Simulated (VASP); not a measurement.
# LuPt3: results and run times by method

The system is a crystal of composition LuPt3. A relaxation of cell and atoms at the r²SCAN level (4 atoms, 8×8×8 k mesh) finished in 8.0 min in VASP, with 1 MPI rank on an Intel Xeon 6975P-C (Granite Rapids). Every run below took under ten minutes.

Starting cell: 4 atoms, space group Pm-3m, edges of 4.027 Å, angles of 90°, 16.33 Å³ per atom. Relaxations of cell and atoms, computed with VASP 6.6.1. Settings: plane waves to 600 eV with PAW (Lu, Pt); no spin polarisation.
- PBEsol (11×11×11 mesh): 3.9 min with 1 MPI rank on an AMD EPYC (Zen 5); relaxed volume 16.31 Å³/atom, no gap
- r²SCAN (8×8×8 mesh): 8.0 min with 1 MPI rank on an Intel Xeon 6975P-C (Granite Rapids); relaxed volume 16.73 Å³/atom, no gap

No ratio is drawn from the two times, since the runs differ in hardware and settings. The time of r²SCAN includes a first step with PBE, which took 36 s. A busy host probably lengthened the run of r²SCAN.

Each step of the r²SCAN run was launched with `mpirun -np 1 vasp_std > vasp.out`.

Each time is the wall time of a single run on a host shared with other jobs, which makes it rough. Results belong to these settings; their convergence is not shown here.
